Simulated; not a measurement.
# How long does r²SCAN take for Mg2AuAg?

The system is a crystal of composition Mg2AuAg. A relaxation of cell and atoms at the r²SCAN level (4 atoms, 12×12×12 k mesh) needed 1.9 min, on 1 thread of an Arm Neoverse V1.

Starting cell: 4 atoms, space group Fm-3m, edges of 4.703 Å, angles of 60°, 18.39 Å³ per atom. Relaxations of cell and atoms, computed with an electronic-structure code. Settings: a 12×12×12 k mesh; no spin polarisation. Each one ran with 1 thread of an Arm Neoverse V1.
- PBE (plane waves to 420 eV with PAW): 40 s; relaxed volume 18.19 Å³/atom, no gap
- r²SCAN (plane waves to 500 eV with PAW): 1.9 min; relaxed volume 17.63 Å³/atom, no gap

No ratio is drawn from the two times, since the runs differ in settings.

The r²SCAN run was launched with `dft run input.yaml --threads 1 --pin off --max-ram 2560MiB --backend cpu --events-out ev --progress --plain --runs-dir out`.

Times are wall-clock times, each measured once on a host shared with other jobs, which makes it rough. The program was a development build of December 2026, and later builds may differ in speed. Results belong to these settings; their convergence is not shown here.
